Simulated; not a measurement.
What PBE and CCSDT(Q) cost for WH2O

WH2O has 4 atoms, and is taken here with a charge of +1 and with spin multiplicity 6, which need not be its ground state. A run at the CCSDT(Q)/def2-TZVPP level (115 basis functions) finished in 1.7 min, on one NVIDIA H100 GPU and 2 threads of an AMD EPYC 7R13 (Zen 3). Every run below took under five minutes.

Neighbour distances: W–O 2.15 Å, O–H 0.97 Å. Single points, computed with an electronic-structure code. Settings: unrestricted; core potential.

Method    Basis                       Energy (hartree)  Correlation energy (hartree)  Wall time  Hardware                                            Notes
PBE       def2-TZVPP (115 functions)  −143.13592        –                             3.1 s      1 × NVIDIA H100 + 2 threads, AMD EPYC 7R13 (Zen 3)
r²SCAN    def2-TZVPP (115 functions)  −143.19635        –                             3.9 s      1 × NVIDIA H100 + 2 threads, AMD EPYC 7R13 (Zen 3)  also forces
HF        def2-SVP (56 functions)     −142.12849        –                             0.85 s     1 thread, AMD EPYC 7R13 (Zen 3)
B3LYP     def2-TZVPP (115 functions)  −143.20615        –                             4.8 s      1 × NVIDIA H100 + 2 threads, AMD EPYC 7R13 (Zen 3)
ωB97M-V   def2-TZVPP (115 functions)  −143.07122        –                             10 s       1 × NVIDIA H100 + 2 threads, AMD EPYC 7R13 (Zen 3)  also forces
ωB97X-V   def2-TZVPP (115 functions)  −143.10741        –                             7.0 s      1 × NVIDIA H100 + 2 threads, AMD EPYC 7R13 (Zen 3)
B2PLYP    def2-TZVPP (115 functions)  −142.94093        –                             5.5 s      1 × NVIDIA H100 + 2 threads, AMD EPYC 7R13 (Zen 3)  5 frozen orbitals
RPA@PBE   def2-TZVPP (115 functions)  −142.75868        −0.55164                      3.9 s      1 × NVIDIA H100 + 2 threads, AMD EPYC 7R13 (Zen 3)  5 frozen orbitals
CCSD(T)   def2-TZVPP (115 functions)  −142.57506        −0.34388                      15 s       1 × NVIDIA H100 + 2 threads, AMD EPYC 7R13 (Zen 3)  5 frozen orbitals; also forces
CCSDT(Q)  def2-TZVPP (115 functions)  −142.57581        −0.34462                      1.7 min    1 × NVIDIA H100 + 2 threads, AMD EPYC 7R13 (Zen 3)  5 frozen orbitals

No ratio to PBE/def2-TZVPP is drawn for the higher levels, because of different settings or searches for a lower state. CCSDT(Q)/def2-TZVPP lies 0.75 millihartree below CCSD(T)/def2-TZVPP.

The CCSDT(Q)/def2-TZVPP run was launched with:
    dft run in.yaml --threads 2 --pin off --events-out ev --progress --plain --max-ram 16896MiB --backend cuda --devices 0, --max-vram 18GiB

Times are wall-clock times, each measured once on a host shared with other jobs, which makes it rough. Other jobs may have used the GPU too. The times of the program are those of a development build of December 2026. Unless noted, its times include a search for a lower state from other starts. Results belong to these settings; their convergence is not shown here.
